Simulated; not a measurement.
# Timings for C4H10OSSi: r²SCAN, CCSD(T) and more

C4H10OSSi (SMILES [SiH3]C1COC(S)C1) has 17 atoms, and is taken here as neutral and with spin multiplicity 1. A run at the CCSD(T)/def2-SVP level (156 basis functions) finished in 1.8 min, on 2 threads of an Intel Xeon at 2.5 GHz (Skylake/Cascade Lake). Every run below took under five minutes.

Neighbour distances include: C–S 1.86 Å, Si–C 1.89 Å, C–O 1.40 to 1.42 Å, C–C 1.54 to 1.55 Å. Single points, run with an electronic-structure code. Hardware for each run: 2 threads of an Intel Xeon at 2.5 GHz (Skylake/Cascade Lake).

| Method | Basis | Energy (hartree) | Correlation energy (hartree) | Wall time | Notes |
| --- | --- | --- | --- | --- | --- |
| MP2 | def2-TZVPP (379 functions) | −919.92990 | −1.21914 | 51 s | 15 frozen orbitals |
| CCSD(T) | def2-SVP (156 functions) | −919.29655 | −1.08823 | 1.8 min | 15 frozen orbitals |

No ratio is drawn from the two times, since the runs differ in settings.

Another geometry was used too. Neighbour distances include: C–S 1.86 Å, Si–C 1.90 Å, C–O 1.38 to 1.42 Å, C–C 1.53 to 1.54 Å. Single point, computed with an electronic-structure code. Settings: def2-SVP (156 functions); no search from other starts. r²SCAN-D4 took 7.8 s on 2 threads of an Intel Xeon at 2.5 GHz (Skylake/Cascade Lake). Result: energy −920.75843 hartree, HOMO–LUMO gap 5.93 eV.

The CCSD(T)/def2-SVP run was launched with `dft run input.yaml --threads 2 --pin off --max-ram 5220MiB --events-out events.jsonl --progress --plain --runs-dir runs`.

Times are wall-clock times, each measured once on a host shared with other jobs, which makes it rough. The times of the program are those of a development build of December 2026. Unless noted, its times include a search for a lower state from other starts. Results belong to these settings; their convergence is not shown here.
